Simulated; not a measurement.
# Timings for C4H4FNOS: r²SCAN, CCSD(T) and more

C4H4FNOS (SMILES COc1ncsc1F) has 12 atoms, and is taken here as neutral and with spin multiplicity 1. A run at the CCSD(T)/def2-SVP level (136 basis functions) finished in 86 s, on 2 threads of an Intel Xeon at 2.5 GHz (Skylake/Cascade Lake). Every run below took under five minutes.

Neighbour distances include: C–S 1.74 Å, C–F 1.33 Å, C–O 1.34 to 1.42 Å, C–N 1.30 to 1.36 Å. Single points, computed with an electronic-structure code. Hardware for each run: 2 threads of an Intel Xeon at 2.5 GHz (Skylake/Cascade Lake).
- MP2 (def2-TZVPP, 315 functions; 12 frozen orbitals): 39 s; energy −781.67867 hartree, correlation energy −1.48934 hartree
- CCSD(T) (def2-SVP, 136 functions; 12 frozen orbitals): 86 s; energy −780.86055 hartree, correlation energy −1.26684 hartree

No ratio is drawn from the two times, since the runs differ in settings.

Another geometry was used too. Neighbour distances include: C–S 1.73 Å, C–F 1.33 Å, C–O 1.34 to 1.42 Å, C–N 1.29 to 1.35 Å. Single point, computed with an electronic-structure code. Settings: def2-SVP (136 functions); no search from other starts. r²SCAN-D4 took 5.4 s on 2 threads of an Intel Xeon at 2.5 GHz (Skylake/Cascade Lake). Result: energy −782.16380 hartree, HOMO–LUMO gap 3.85 eV.

The CCSD(T)/def2-SVP run was launched with `dft run input.yaml --threads 2 --pin off --max-ram 5220MiB --events-out events.jsonl --progress --plain --runs-dir runs`.

Each time is the wall time of a single run on a host shared with other jobs, which makes it rough. The times of the program are those of a development build of December 2026. Unless noted, its times include a search for a lower state from other starts. The results hold for the settings shown, and need not be converged.
